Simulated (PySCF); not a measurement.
# C3H12AlAs at 2 levels of theory: results, times and hardware

C3H12AlAs (SMILES C[CH2][AlH-]([CH3])[AsH3+]) has 17 atoms, and is taken here as neutral and with spin multiplicity 1. An NMR calculation at the PBE0/pcSseg-1 level (176 basis functions) took 47 s in PySCF, on 1 thread of an Arm Neoverse N1.

Neighbour distances include: Al–As 2.67 Å, Al–C 1.98 Å, C–C 1.53 Å, As–H 1.51 Å. NMR calculations, computed with PySCF 2.14.0 (with in-house routines). Settings: pcSseg-1 (176 functions); density fitting. Each one ran with 1 thread of an Arm Neoverse N1.
- PBE0 (continuum solvent, water): 47 s; mean C shielding 184.4 ppm, mean H shielding 29.92 ppm, HOMO–LUMO gap 7.30 eV
- WP04: 44 s; mean C shielding 169.6 ppm, mean H shielding 30.45 ppm, HOMO–LUMO gap 6.00 eV

No ratio is drawn from the two times, since the runs differ in settings.

Each time is the wall time of a single run on a host shared with other jobs, which makes it rough. The results hold for the settings shown, and need not be converged.
